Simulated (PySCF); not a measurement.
The cost of calculations on C8H9F

C8H9F (SMILES CC(F)c1ccccc1) has 18 atoms, and is taken here as neutral and with spin multiplicity 1. An NMR calculation at the PBE0/pcSseg-1 level (198 basis functions) needed 73 s in PySCF, on 1 thread of an Intel Xeon at 2.5 GHz. Every run below took under five minutes.

Neighbour distances: C–F 1.38 Å, C–C 1.39 to 1.52 Å, C–H 1.09 to 1.11 Å. NMR calculations, run with PySCF 2.14.0 (with in-house routines). Settings: pcSseg-1 (198 functions); density fitting. Each run used 1 thread of an Intel Xeon at 2.5 GHz.

Method   Mean C shielding (ppm)  Mean H shielding (ppm)  HOMO–LUMO gap (eV)  Wall time  Notes
PBE0     68.2                    25.83                   6.87                73 s       continuum solvent, methanol
WP04     56.1                    26.38                   5.89                69 s       continuum solvent, chloroform
ωB97X-D  67.5                    26.00                   10.36               87 s       continuum solvent, chloroform

No ratio to PBE0 is drawn for WP04 or ωB97X-D, since the runs differ in settings.

Times are wall-clock times, each measured once on a host shared with other jobs, which makes it rough. The results hold for the settings shown, and need not be converged.
